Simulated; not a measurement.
# How long does r²SCAN take for Si32C30Sb?

The system is a supercell of composition Si32C30Sb with a charge of −1 per cell. A run at the r²SCAN level (63 atoms, 1×1×1 shifted k mesh) needed 52 s, on 7 threads of an Arm Neoverse V2. Every run below took under five minutes.

Starting cell: 63 atoms, edges of 8.714 Å, angles of 90°, 10.50 Å³ per atom. Relaxation of the atoms, run with an electronic-structure code. Further output: populations. Settings: plane waves to 420 eV with PAW; a 1×1×1 shifted k mesh; spin-polarised; symmetry off. PBEsol took 85 s on 7 threads of an Arm Neoverse V2. Result: gap 0.59 eV.

Cell: 63 atoms, edges of 8.714 Å, angles of 90°, 10.50 Å³ per atom. Its atoms' positions may differ from those above. Single point with forces, populations and analysis of states, computed with an electronic-structure code. Settings: plane waves to 500 eV with PAW; a 1×1×1 shifted k mesh; spin-polarised; symmetry off. r²SCAN took 52 s on 7 threads of an Arm Neoverse V2. Result: gap 0.68 eV, largest force 0.248 eV/Å.

The r²SCAN run was launched with `dft run in.yaml --threads 7 --pin off --max-ram 13300MiB --runs-dir r --events-out ev --progress --plain`.

Times are wall-clock times, each measured once on a shared host, where other jobs can slow it. The times of the program are those of a development build of December 2026. With spin, its times can include a search for a lower state. Gaps lie between the cell's highest filled and lowest empty level on the k mesh. The 1×1×1 mesh is coarse, and a denser one would cost more. Some runs may not have reached the lowest state. The results hold for the settings shown, and need not be converged.
